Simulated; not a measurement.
Be3Se2: results and run times by method

Be3Se2 has 5 atoms, and is taken here with a charge of +1 and with spin multiplicity 4, which need not be its ground state. A run at the CCSD(T)/def2-SVP level (91 basis functions) took 10 s, on 4 threads of an Intel Xeon Platinum 8259CL (Cascade Lake), building on an earlier run. Every run below took under a minute.

Neighbour distances: Be–Se 2.17 to 2.37 Å. Single points, run with an electronic-structure code. Settings: unrestricted; no search from other starts; started from an earlier run. Each run used 4 threads of an Intel Xeon Platinum 8259CL (Cascade Lake).

Method     Basis                      Energy (hartree)  Correlation energy (hartree)  Wall time  Notes
LDA        def2-TZVP (153 functions)  −4839.61764       –                             1.4 s
PBE-D4     def2-TZVP (153 functions)  −4846.26702       –                             2.8 s
r²SCAN-D4  def2-TZVP (153 functions)  −4847.02797       –                             6.5 s
HF         def2-TZVP (153 functions)  −4843.35079       –                             3.4 s
BHLYP-D4   def2-TZVP (153 functions)  −4847.02370       –                             8.0 s
HSE06-D4   def2-TZVP (153 functions)  −4846.43181       –                             4.3 s
PBE0-D4    def2-TZVP (153 functions)  −4846.42858       –                             4.4 s
MP2        def2-TZVP (153 functions)  −4844.03419       −0.68340                      3.8 s      18 frozen orbitals
RPA@PBE    def2-TZVP (153 functions)  −4844.43076       −1.13843                      4.2 s      18 frozen orbitals
CCSD(T)    def2-SVP (91 functions)    −4843.24198       −0.54460                      10 s       18 frozen orbitals

No ratio to PBE-D4/def2-TZVP is drawn for the higher levels, because of different settings or a start from an earlier run. The T1 diagnostic reaches 0.052, so coupled cluster is less dependable here than usual.

The CCSD(T)/def2-SVP run was launched with:
    dft run in.yaml --threads 4 --pin off --events-out ev --progress --plain --max-ram 3916MiB

Times are wall-clock times, each measured once on a host shared with other jobs, which makes it rough. The times of the program are those of a development build of December 2026. Results belong to these settings; their convergence is not shown here.
